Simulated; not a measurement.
C4H7FSi2: results and run times by method

C4H7FSi2 (SMILES F[SiH]1C=CC=C1[SiH3]) has 14 atoms, and is taken here as neutral and with spin multiplicity 1. A run at the CCSD(T)/def2-SVP level (141 basis functions) needed 39 s, on 2 threads of an Arm Neoverse V2. Every run below took under a minute.

Neighbour distances include: Si–F 1.63 Å, Si–C 1.87 to 1.88 Å, C–C 1.35 to 1.49 Å, Si–H 1.49 Å. Single points, run with an electronic-structure code. Each one ran with 2 threads of an Arm Neoverse V2.

Method   Basis                       Energy (hartree)  Correlation energy (hartree)  Wall time  Notes
MP2      def2-TZVPP (337 functions)  −834.12813        −1.11506                      17 s       15 frozen orbitals
CCSD(T)  def2-SVP (141 functions)    −833.49271        −0.98800                      39 s       15 frozen orbitals

No ratio is drawn from the two times, since the runs differ in settings.

Another geometry was used too. Neighbour distances include: Si–F 1.62 Å, Si–C 1.87 to 1.90 Å, C–C 1.34 to 1.46 Å, Si–H 1.45 to 1.47 Å. Single point, computed with an electronic-structure code. Settings: def2-SVP (141 functions); no search from other starts. r²SCAN-D4 took 3.6 s on 2 threads of an Arm Neoverse V2. Result: energy −834.91953 hartree, HOMO–LUMO gap 3.21 eV.

The CCSD(T)/def2-SVP run was launched with:
    dft run input.yaml --threads 2 --pin off --max-ram 5220MiB --events-out events.jsonl --progress --plain --runs-dir runs

Each time is the wall time of a single run on a shared host, where other jobs can slow it. The times of the program are those of a development build of December 2026. Unless noted, its times include a search for a lower state from other starts. Results belong to these settings; their convergence is not shown here.
